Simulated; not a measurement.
# Timings for Li7H7: PBE, PBE0 and more

Li7H7 has 14 atoms, and is taken here with a charge of −1 and with spin multiplicity 2. A run at the PBE0-D4/def2-TZVPD level (182 basis functions) took 7.5 s, on 4 threads of an Arm Neoverse V1, building on an earlier run. Every run below took under a minute.

Neighbour distances: Li–Li 2.45 to 3.19 Å, Li–H 1.66 to 1.94 Å. Single points, computed with an electronic-structure code. Settings: def2-TZVPD (182 functions); unrestricted; no search from other starts; started from an earlier run. Hardware for each run: 4 threads of an Arm Neoverse V1.

| Method | Energy (hartree) | Wall time |
| --- | --- | --- |
| PBE-D4 | −56.78110 | 6.0 s |
| r²SCAN-D4 | −56.91464 | 11 s |
| PBE0-D4 | −56.81952 | 7.5 s |

No ratio to PBE-D4 is drawn for r²SCAN-D4 or PBE0-D4, because of a start from an earlier run. The highest filled level lies above zero in at least one run, where the extra charge is then held only by the finite basis.

The PBE0-D4 run was launched with `dft run in.yaml --threads 4 --pin off --events-out ev --progress --plain --max-ram 3916MiB`.

Each time is the wall time of a single run on a host shared with other jobs, which makes it rough. The program was a development build of December 2026, and later builds may differ in speed. The results hold for the settings shown, and need not be converged.
